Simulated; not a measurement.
# The cost of calculations on AlSn4NH12

AlSn4NH12 has 18 atoms, and is taken here as neutral and with spin multiplicity 1. A run at the RPA@PBE/def2-TZVP level (340 basis functions) needed 36 s, on 4 threads of an Arm Neoverse V1, building on an earlier run.

Neighbour distances include: Sn–Sn 2.81 to 2.82 Å, Al–Sn 2.68 to 2.71 Å, Sn–N 2.18 to 2.25 Å, Sn–H 1.72 to 1.73 Å. Single points, run with an electronic-structure code. Settings: no search from other starts. Each one ran with 4 threads of an Arm Neoverse V1.

| Method | Basis | Energy (hartree) | Correlation energy (hartree) | HOMO–LUMO gap (eV) | Wall time | Notes |
| --- | --- | --- | --- | --- | --- | --- |
| PBE-D4 | def2-TZVP (340 functions) | −1161.44181 | – | 3.35 | 8.5 s | core potential; started from an earlier run |
| revPBE-D4 | def2-TZVP (340 functions) | −1161.81381 | – | 3.41 | 8.0 s | core potential; started from an earlier run |
| r²SCAN-D4 | def2-TZVP (340 functions) | −1161.92917 | – | 3.75 | 16 s | core potential; started from an earlier run |
| HF | STO-3G (134 functions) | −24153.09556 | – | 12.13 | 4.3 s |  |
| HSE06-D4 | def2-TZVP (340 functions) | −1161.50039 | – | 4.20 | 19 s | core potential; started from an earlier run |
| PBE0-D4 | def2-TZVP (340 functions) | −1161.51832 | – | 4.93 | 19 s | core potential; started from an earlier run |
| MP2 | def2-TZVP (340 functions) | −1158.41157 | −1.60661 | – | 21 s | 22 frozen orbitals; core potential; started from an earlier run |
| RPA@PBE | def2-TZVP (340 functions) | −1159.12199 | −2.43167 | – | 36 s | 22 frozen orbitals; core potential; started from an earlier run |

No ratio to PBE-D4/def2-TZVP is drawn for the higher levels, because of a start from an earlier run.

The RPA@PBE/def2-TZVP run was launched with `dft run in.yaml --threads 4 --pin off --events-out ev --progress --plain --max-ram 4787MiB`.

Each time is the wall time of a single run on a shared host, where other jobs can slow it. The times of the program are those of a development build of December 2026. The results hold for the settings shown, and need not be converged.
